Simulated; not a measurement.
# The cost of calculations on C10H18Ge

C10H18Ge has 29 atoms, and is taken here as neutral and with spin multiplicity 3, which need not be its ground state. A run at the PBE0-D4/def2-SVP level (262 basis functions) finished in 20 s, on 4 threads of an Arm Neoverse V1. Every run below took under a minute.

Neighbour distances: Ge–C 1.95 to 1.96 Å, C–C 1.34 to 1.53 Å, C–H 1.10 to 1.11 Å. Single points, run with an electronic-structure code. Settings: def2-SVP (262 functions); unrestricted; no search from other starts. Hardware for each run: 4 threads of an Arm Neoverse V1.

| Method | Energy (hartree) | Wall time | Notes |
| --- | --- | --- | --- |
| PBE-D4 | −2467.28766 | 10 s | started from an earlier run |
| r²SCAN-D4 | −2467.89039 | 23 s | started from an earlier run |
| PBE0-D4 | −2467.41857 | 20 s |  |

No ratio to PBE-D4 is drawn for r²SCAN-D4 or PBE0-D4, because of different settings or a start from an earlier run.

The PBE0-D4 run was launched with `dft run in.yaml --threads 4 --pin off --events-out ev --progress --plain --max-ram 6963MiB`.

Times are wall-clock times, each measured once on a shared host, where other jobs can slow it. The program was a development build of December 2026, and later builds may differ in speed. The results hold for the settings shown, and need not be converged.
